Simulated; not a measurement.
# C4H7ClSi at 2 levels of theory: results, times and hardware

C4H7ClSi (SMILES C=C([SiH3])C=CCl) has 13 atoms, and is taken here as neutral and with spin multiplicity 1. A run at the r²SCAN-D4/def2-SVP level (127 basis functions) needed 2.5 s, on 2 threads of an Intel Xeon Platinum 8259CL (Cascade Lake). Every run below took under ten seconds.

Neighbour distances include: C–Cl 1.72 Å, Si–C 1.89 Å, C–C 1.33 to 1.46 Å, Si–H 1.46 to 1.47 Å. Single points, computed with an electronic-structure code. Hardware for each run: 2 threads of an Intel Xeon Platinum 8259CL (Cascade Lake).
- r²SCAN-D4 (def2-SVP, 127 functions; no search from other starts): 2.5 s; energy −905.76995 hartree, HOMO–LUMO gap 4.29 eV
- HF (STO-3G, 45 functions): 0.40 s; energy −893.79934 hartree

No ratio is drawn from the two times, since the runs differ in settings.

The r²SCAN-D4/def2-SVP run was launched with `dft run input.yaml --threads 2 --pin off --max-ram 5220MiB --events-out events.jsonl --progress --plain --runs-dir runs`.

Times are wall-clock times, each measured once on a host shared with other jobs, which makes it rough. The program was a development build of December 2026, and later builds may differ in speed. Unless noted, its times include a search for a lower state from other starts. Results belong to these settings; their convergence is not shown here.
